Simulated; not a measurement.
# What PBE and CCSD(T) cost for MoO3F

MoO3F has 5 atoms, and is taken here with a charge of −1 and with spin multiplicity 1. A run at the CCSD(T)/def2-TZVPD level (200 basis functions) needed 2.2 min, on 4 threads of an Arm Neoverse V2, building on an earlier run. Every run below took under five minutes.

Neighbour distances: Mo–F 1.91 Å, Mo–O 1.73 Å. Single points, computed with an electronic-structure code. Settings: def2-TZVPD (200 functions); no search from other starts; core potential; started from an earlier run. Each one ran with 4 threads of an Arm Neoverse V2.

| Method | Energy (hartree) | Correlation energy (hartree) | HOMO–LUMO gap (eV) | Wall time | Notes |
| --- | --- | --- | --- | --- | --- |
| PBE-D4 | −393.90821 | – | 4.57 | 1.4 s |  |
| revPBE-D4 | −394.15760 | – | 4.57 | 1.6 s |  |
| B97M-V | −394.06602 | – | 5.07 | 5.5 s |  |
| r²SCAN-D4 | −394.07245 | – | 4.97 | 2.9 s |  |
| HF | −391.85919 | – | 12.41 | 1.6 s |  |
| B3LYP-D4 | −394.19136 | – | 6.39 | 2.4 s |  |
| PBE0-D4 | −393.80780 | – | 6.90 | 2.0 s |  |
| ωB97M-V | −393.97052 | – | 10.00 | 6.5 s |  |
| PBE-QIDH | −393.67922 | – | – | 3.9 s | 4 frozen orbitals |
| RPA@PBE | −393.89318 | −2.13099 | – | 3.7 s | 4 frozen orbitals |
| CCSD(T) | −393.38685 | −1.52764 | – | 2.2 min | 4 frozen orbitals |

No ratio to PBE-D4 is drawn for the higher levels, because of a start from an earlier run.

The CCSD(T) run was launched with `dft run in.yaml --threads 4 --pin off --events-out ev --progress --plain --max-ram 3916MiB`.

Each time is the wall time of a single run on a host shared with other jobs, which makes it rough. The times of the program are those of a development build of December 2026. The results hold for the settings shown, and need not be converged.
